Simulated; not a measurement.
Timings for C5H7BS: r²SCAN, CCSD(T) and more

C5H7BS (SMILES CB1C=CC=C1S) has 14 atoms, and is taken here as neutral and with spin multiplicity 1. A run at the CCSD(T)/def2-SVP level (137 basis functions) took 28 s, on 2 threads of an Intel Xeon Platinum 8488C (Sapphire Rapids). Every run below took under a minute.

Neighbour distances include: C–S 1.74 Å, C–C 1.36 to 1.49 Å, B–C 1.56 to 1.63 Å, S–H 1.36 Å. Single points, computed with an electronic-structure code. Each run used 2 threads of an Intel Xeon Platinum 8488C (Sapphire Rapids).

Method   Basis                       Energy (hartree)  Correlation energy (hartree)  Wall time  Notes
MP2      def2-TZVPP (326 functions)  −616.74922        −1.07176                      16 s       11 frozen orbitals
CCSD(T)  def2-SVP (137 functions)    −616.27766        −0.97446                      28 s       11 frozen orbitals

No cost ratio is given, since the runs differ in settings.

Another geometry was used too. Neighbour distances include: C–S 1.75 Å, C–C 1.34 to 1.47 Å, B–C 1.56 to 1.60 Å, S–H 1.33 Å. Single point, computed with an electronic-structure code. Settings: def2-SVP (137 functions); no search from other starts. r²SCAN-D4 took 2.3 s on 2 threads of an Intel Xeon Platinum 8488C (Sapphire Rapids). Result: energy −617.29789 hartree, HOMO–LUMO gap 1.50 eV.

The CCSD(T)/def2-SVP run was launched with:
    dft run input.yaml --threads 2 --pin off --max-ram 5220MiB --events-out events.jsonl --progress --plain --runs-dir runs

Each time is the wall time of a single run on a shared host, where other jobs can slow it. The program was a development build of December 2026, and later builds may differ in speed. Unless noted, its times include a search for a lower state from other starts. Results belong to these settings; their convergence is not shown here.
